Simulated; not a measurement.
# How long does r²SCAN take for MoCr3Ge8?

The system is a crystal of composition MoCr3Ge8. A run at the r²SCAN level (12 atoms, 8×8×6 k mesh) took 2.0 min, on 4 threads of an Arm Neoverse V2. Every run below took under five minutes.

Cell: 12 atoms, space group P4/mmm, edges of 4.614, 4.614 and 8.124 Å, angles of 90°, 14.41 Å³ per atom. Single points with forces, stress, bands on a path, DOS, populations and fields on a grid, computed with an electronic-structure code. Settings: an 8×8×6 k mesh; no spin polarisation. Each run used 4 threads of an Arm Neoverse V2.

| Method | Basis | Gap (eV) | Pressure (GPa) | Largest force (eV/Å) | Wall time |
| --- | --- | --- | --- | --- | --- |
| PBE | PAW, 420 eV | none | 0.0 | 0.002 | 66 s |
| r²SCAN | PAW, 500 eV | none | −4.3 | 0.143 | 2.0 min |

No ratio is drawn from the two times, since the runs differ in settings.

The r²SCAN run was launched with `dft run input.yaml --threads 4 --pin off --max-ram 8192MiB --backend cpu --events-out ev --progress --plain --runs-dir out`.

Each time is the wall time of a single run on a shared host, where other jobs can slow it. The program was a development build of December 2026, and later builds may differ in speed. The results hold for the settings shown, and need not be converged.
